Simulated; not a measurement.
# What PBE and PBE0 cost for InPBr3F3

InPBr3F3 has 8 atoms, and is taken here as neutral and with spin multiplicity 3, which need not be its ground state. A run at the PBE0-D4/def2-SVP level (182 basis functions) finished in 45 s, on 4 threads of an Intel Xeon at 2.5 GHz.

Neighbour distances: In–Br 2.49 Å, In–P 2.91 Å, P–F 1.58 Å. Single points, computed with an electronic-structure code. Settings: def2-SVP (182 functions); unrestricted; no search from other starts; core potential. Hardware for each run: 4 threads of an Intel Xeon at 2.5 GHz.
- PBE-D4 (started from an earlier run): 10 s; energy −8550.74575 hartree
- r²SCAN-D4 (started from an earlier run): 25 s; energy −8552.22175 hartree
- PBE0-D4: 45 s; energy −8551.01272 hartree

No ratio to PBE-D4 is drawn for r²SCAN-D4 or PBE0-D4, because of different settings or a start from an earlier run.

The PBE0-D4 run was launched with `dft run in.yaml --threads 4 --pin off --events-out ev --progress --plain --max-ram 4787MiB`.

Times are wall-clock times, each measured once on a host shared with other jobs, which makes it rough. The times of the program are those of a development build of December 2026. The results hold for the settings shown, and need not be converged.
